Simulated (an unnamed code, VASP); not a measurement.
# The cost of calculations on Ca3BiP

The system is a crystal of composition Ca3BiP. A relaxation of cell and atoms at the r²SCAN+rVV10 level (10 atoms, 4×4×4 k mesh) finished in 3.2 h in VASP, with 1 MPI rank on an AMD EPYC (Zen 5).

Starting cell: 10 atoms, space group I4/mcm, edges of 7.583 Å, angles of 120.9°, 120.9° and 88.4°, 30.39 Å³ per atom. Relaxation of cell and atoms, run with VASP 6.6.1. Settings: plane waves to 550 eV with PAW (Bi_d, Ca_sv, P); a 4×4×4 k mesh; no spin polarisation. r²SCAN+rVV10 took 3.2 h with 1 MPI rank on an AMD EPYC (Zen 5). Result: relaxed volume 31.10 Å³/atom, gap 0.97 eV.

The time of r²SCAN+rVV10 includes a first relaxation with PBE, which took 21 min.

Starting cell: 10 atoms, space group I4/mcm, edges of 7.772 Å, angles of 122.6°, 122.6° and 85.6°, 31.80 Å³ per atom. Relaxation of cell and atoms, computed with the unnamed code. Further output: fields on a grid. Settings: plane waves to 420 eV with PAW; a 4×4×4 k mesh; no spin polarisation; PBEsol. Result: relaxed volume 30.39 Å³/atom, gap 0.55 eV.

Each step of the r²SCAN+rVV10 run was launched with `mpirun -np 1 vasp_std > vasp.out`.

Times are wall-clock times, each measured once on a shared host, where other jobs can slow it. Gaps are read on the k mesh, which can miss the band edges. Results belong to these settings; their convergence is not shown here.
